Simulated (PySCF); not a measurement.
How long does TPSSh take for AcH2O2?

AcH2O2 has 5 atoms, and is taken here with a charge of +1 and with spin multiplicity 1. A run at the TPSSh level (125 basis functions) took 11 s in PySCF, on 2 threads of an Arm Neoverse V1, building on an earlier run. Every run below took under a minute.

Neighbour distances: Ac–O 2.13 Å, O–H 0.97 Å. Single points with forces, computed with PySCF 2.14.0. Settings: Ac Stuttgart RSC 1997 with ECP60, O def2-SVP, H def2-SVP (125 functions); density fitting; started from an earlier run. Each one ran with 2 threads of an Arm Neoverse V1.

Method  Energy (hartree)  HOMO–LUMO gap (eV)  Wall time
revPBE  −527.09460        4.44                8.3 s
M06-L   −527.15718        5.43                12 s
TPSSh   −526.95056        5.61                11 s
ωB97X   −527.06620        11.10               11 s

No ratio to revPBE is drawn for M06-L, TPSSh or ωB97X, because of a start from an earlier run.

The TPSSh run was launched with:
    OMP_NUM_THREADS=2 python run.py

Each time is the wall time of a single run on a host shared with other jobs, which makes it rough. The results hold for the settings shown, and need not be converged.
